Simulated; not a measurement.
Timings for P: PBE and r²SCAN

The system is a periodic cell of composition P. A relaxation of cell and atoms at the r²SCAN level (24 atoms, 4×2×2 k mesh) took 2.4 min, on 4 threads of an Intel Xeon 6975P-C (Granite Rapids). Every run below took under five minutes.

Starting cell: 24 atoms, space group P-1, edges of 5.503, 10.884 and 11.024 Å, angles of 94.7°, 99.8° and 100.6°, 26.47 Å³ per atom. Relaxations of cell and atoms, computed with an electronic-structure code. Settings: a 4×2×2 k mesh; no spin polarisation.

Method      Basis        Relaxed volume (Å³/atom)  Gap (eV)  Wall time  Hardware                                        Notes
PBE-D3(BJ)  PAW, 420 eV  23.52                     2.51      2.6 min    4 threads, Intel Xeon at 2.7 GHz
r²SCAN      PAW, 500 eV  28.75                     3.67      2.4 min    4 threads, Intel Xeon 6975P-C (Granite Rapids)  also fields on a grid

No cost ratio is given, since the runs differ in hardware and settings.

The r²SCAN run was launched with:
    dft run input.yaml --threads 4 --pin off --max-ram 14336MiB --backend cpu --events-out ev --progress --plain --runs-dir out

Each time is the wall time of a single run on a host shared with other jobs, which makes it rough. The program was a development build of December 2026, and later builds may differ in speed. Gaps are read on the k mesh, which can miss the band edges. The results hold for the settings shown, and need not be converged.
